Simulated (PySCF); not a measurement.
How long does PBE0 take for C5H4?

C5H4 (SMILES C#CC1=CC1) has 9 atoms, and is taken here as neutral and with spin multiplicity 1. A TDDFT calculation at the PBE0/def2-SVPD level (132 basis functions) took 4.6 s in PySCF, on 1 thread of an AMD EPYC 9R14 (Zen 4). Every run below took under a minute.

Neighbour distances: C–C 1.20 to 1.51 Å, C–H 1.05 to 1.09 Å. TDDFT calculation with polarisability, run with PySCF 2.14.0 (with in-house routines). Settings: def2-SVPD (132 functions); density fitting. PBE0 (6 singlets and 2 triplets) took 4.6 s on 1 thread of an AMD EPYC 9R14 (Zen 4). Result: lowest singlet excitation 4.78 eV, HOMO–LUMO gap 5.74 eV.

Another geometry was used too. Neighbour distances: C–C 1.27 to 1.53 Å, C–H 1.04 to 1.14 Å. TDDFT calculation with polarisability, computed with PySCF 2.14.0 (with in-house routines). Settings: def2-SVPD (132 functions); density fitting. B3LYP (5 singlets and 2 triplets) took 25 s on 1 thread of an Intel Xeon at 2.5 GHz. Result: lowest singlet excitation 4.33 eV, HOMO–LUMO gap 5.00 eV.

Times are wall-clock times, each measured once on a host shared with other jobs, which makes it rough. Results belong to these settings; their convergence is not shown here.
